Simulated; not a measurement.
# Timings for Mo3Ge: PBE and r²SCAN

The system is a crystal of composition Mo3Ge. A relaxation of cell and atoms at the r²SCAN level (8 atoms, 8×8×8 k mesh) needed 3.6 min, on 1 thread of an Arm Neoverse V1. Every run below took under five minutes.

Starting cell: 8 atoms, space group Pm-3n, edges of 4.965 Å, angles of 90°, 15.30 Å³ per atom. Relaxations of cell and atoms, run with an electronic-structure code. Settings: an 8×8×8 k mesh; no spin polarisation. Hardware for each run: 1 thread of an Arm Neoverse V1.
- PBE (plane waves to 420 eV with PAW): 75 s; relaxed volume 15.24 Å³/atom, no gap
- r²SCAN (plane waves to 500 eV with PAW): 3.6 min; relaxed volume 15.02 Å³/atom, no gap

No cost ratio is given, since the runs differ in settings.

The r²SCAN run was launched with `dft run input.yaml --threads 1 --pin off --max-ram 2560MiB --backend cpu --events-out ev --progress --plain --runs-dir out`.

Times are wall-clock times, each measured once on a host shared with other jobs, which makes it rough. The times of the program are those of a development build of December 2026. Results belong to these settings; their convergence is not shown here.
